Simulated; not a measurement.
# What PBE and CCSD(T) cost for Ta2S3

Ta2S3 has 5 atoms, and is taken here as neutral and with spin multiplicity 1. A run at the CCSD(T)/def2-TZVP level (191 basis functions) took 3.0 min, on 4 threads of an Arm Neoverse V1, building on an earlier run.

Neighbour distances: Ta–Ta 2.30 Å, Ta–S 2.42 to 2.43 Å. Single points, run with an electronic-structure code. Settings: def2-TZVP (191 functions); no search from other starts; core potential; started from an earlier run. Hardware for each run: 4 threads of an Arm Neoverse V1.

| Method | Energy (hartree) | Correlation energy (hartree) | HOMO–LUMO gap (eV) | Dipole (D) | Wall time | Notes |
| --- | --- | --- | --- | --- | --- | --- |
| PBE-D4 | −1308.36919 | – | 0.39 | 1.90 | 3.9 s | also forces |
| r²SCAN-D4 | −1308.76901 | – | 0.60 | – | 8.5 s |  |
| BHLYP-D4 | −1308.50603 | – | 3.57 | – | 6.0 s |  |
| CAM-B3LYP-D4 | −1308.67478 | – | 4.05 | – | 8.0 s |  |
| PBE0-D4 | −1308.34910 | – | 1.96 | – | 8.5 s |  |
| RPA@PBE | −1307.18521 | −1.81514 | – | – | 8.0 s | 15 frozen orbitals |
| CCSD(T) | −1306.77161 | −1.30563 | – | – | 3.0 min | 15 frozen orbitals |

No ratio to PBE-D4 is drawn for the higher levels, since the runs differ in settings.

The CCSD(T) run was launched with `dft run in.yaml --threads 4 --pin off --events-out ev --progress --plain --max-ram 4787MiB`.

Times are wall-clock times, each measured once on a shared host, where other jobs can slow it. The program was a development build of December 2026, and later builds may differ in speed. Results belong to these settings; their convergence is not shown here.
